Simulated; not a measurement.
# What PBEsol and HSE06 cost for Be31MoSe32

The system is a supercell of composition Be31MoSe32. A run at the HSE06 level (64 atoms, 1×1×1 shifted k mesh) needed 18 s, on one NVIDIA GB200 GPU and 8 threads of an Arm Neoverse V2. Every run below took under a minute.

Cell: 64 atoms, edges of 10.258 Å, angles of 90°, 16.86 Å³ per atom. Single point with forces, populations and analysis of states, run with an electronic-structure code. Settings: plane waves to 420 eV with PAW; a 1×1×1 shifted k mesh; no spin polarisation; symmetry off. HSE06 took 18 s on one NVIDIA GB200 GPU and 8 threads of an Arm Neoverse V2. Result: gap 1.93 eV, largest force 0.328 eV/Å.

Starting cell: 64 atoms, edges of 10.258 Å, angles of 90°, 16.86 Å³ per atom. Its atoms' positions may differ from those above. Relaxation of the atoms, computed with an electronic-structure code. Further output: populations. Settings: plane waves to 420 eV with PAW; a 1×1×1 shifted k mesh; no spin polarisation; symmetry off. PBEsol took 4.7 s on one NVIDIA GB200 GPU and 8 threads of an Arm Neoverse V2. Result: gap 0.61 eV.

The HSE06 run was launched with `dft run in.yaml --threads 8 --pin off --max-ram 118750MiB --runs-dir r --events-out ev --progress --plain --backend cuda --devices 0, --max-vram 170GiB`.

Each time is the wall time of a single run on a host shared with other jobs, which makes it rough. Other jobs may have used the GPU too. The program was a development build of December 2026, and later builds may differ in speed. Gaps lie between the cell's highest filled and lowest empty level on the k mesh. The results hold for the settings shown, and need not be converged.
